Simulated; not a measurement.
# Timings for C2H8NSi: BLYP, CCSD(T) and more

C2H8NSi (SMILES CC[SiH]N) has 12 atoms, and is taken here as neutral and with spin multiplicity 2. A run at the CCSD(T)/def2-TZVPP level (247 basis functions) finished in 10 min, on 4 threads of an Intel Xeon Platinum 8488C (Sapphire Rapids).

Neighbour distances include: Si–N 1.73 Å, Si–C 1.88 Å, C–C 1.53 Å, Si–H 1.50 Å. Single points, run with an electronic-structure code. Settings: unrestricted. Each run used 4 threads of an Intel Xeon Platinum 8488C (Sapphire Rapids).

| Method | Basis | Energy (hartree) | Correlation energy (hartree) | Dipole (D) | Wall time | Notes |
| --- | --- | --- | --- | --- | --- | --- |
| BLYP-D4 | def2-TZVPP (247 functions) | −425.26501 | – | – | 2.5 s |  |
| revPBE-D4 | def2-TZVPP (247 functions) | −425.24480 | – | – | 2.5 s |  |
| B97M-V | def2-TZVPP (247 functions) | −425.23736 | – | – | 8.0 s |  |
| r²SCAN-D4 | def2-TZVPP (247 functions) | −425.21566 | – | 1.28 | 5.0 s | also forces |
| HSE06-D4 | def2-TZVPP (247 functions) | −425.02623 | – | – | 4.9 s |  |
| PBE0-D4 | def2-TZVPP (247 functions) | −425.04159 | – | – | 4.4 s |  |
| ωB97X-V | def2-TZVPP (247 functions) | −425.23150 | – | – | 9.5 s |  |
| PBE-QIDH | def2-TZVPP (247 functions) | −424.93038 | – | – | 5.5 s | 8 frozen orbitals |
| MP2 | def2-QZVPP (481 functions) | −424.57373 | −0.72211 | – | 20 s | 8 frozen orbitals |
| RPA@PBE | def2-TZVPP (247 functions) | −424.95521 | −1.16595 | – | 5.5 s | 8 frozen orbitals |
| CCSD(T) | def2-TZVPP (247 functions) | −424.58667 | −0.75103 | – | 10 min | 8 frozen orbitals |

No ratio to BLYP-D4/def2-TZVPP is drawn for the higher levels, because of different settings or searches for a lower state.

The CCSD(T)/def2-TZVPP run was launched with `dft run in.yaml --threads 4 --pin off --events-out ev --progress --plain --max-ram 10444MiB`.

Times are wall-clock times, each measured once on a host shared with other jobs, which makes it rough. The times of the program are those of a development build of December 2026. Unless noted, its times include a search for a lower state from other starts. Results belong to these settings; their convergence is not shown here.
